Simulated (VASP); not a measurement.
# How long does HSE06 take for RaSi2?

The system is a crystal of composition RaSi2. A run at the HSE06 level (3 atoms, 6×6×4 k mesh) took 37 min in VASP, with 1 MPI rank on an Intel Xeon.

Cell: 3 atoms, space group P6/mmm, edges of 4.217, 4.217 and 5.273 Å, angles of 90°, 90° and 120°, 27.08 Å³ per atom. Single points with forces and stress, run with VASP 6.6.1. Settings: no spin polarisation.

| Method | Basis | k mesh | Gap (eV) | Pressure (GPa) | Wall time | Hardware | Notes |
| --- | --- | --- | --- | --- | --- | --- | --- |
| PBE | PAW (Ra_sv, Si), 500 eV | 10×10×6 | none | −0.1 | 47 s | 1 MPI rank, AMD EPYC (Zen 5) | also fields on a grid |
| r²SCAN | PAW (Ra_sv, Si), 550 eV | 10×10×6 | none | −0.2 | 2.4 min | 1 MPI rank, Intel Xeon |  |
| HSE06 | PAW (Ra_sv, Si), 400 eV | 6×6×4 | none | −1.3 | 37 min | 1 MPI rank, Intel Xeon |  |

No ratio to PBE is drawn for r²SCAN or HSE06, since the runs differ in hardware and settings. The times of r²SCAN and HSE06 include a first step with PBE, which took 33 s and 9.9 s.

Each step of the HSE06 run was launched with `mpirun -np 1 vasp_std > vasp.out`.

Times are wall-clock times, each measured once on a shared host, where other jobs can slow it. The results hold for the settings shown, and need not be converged.
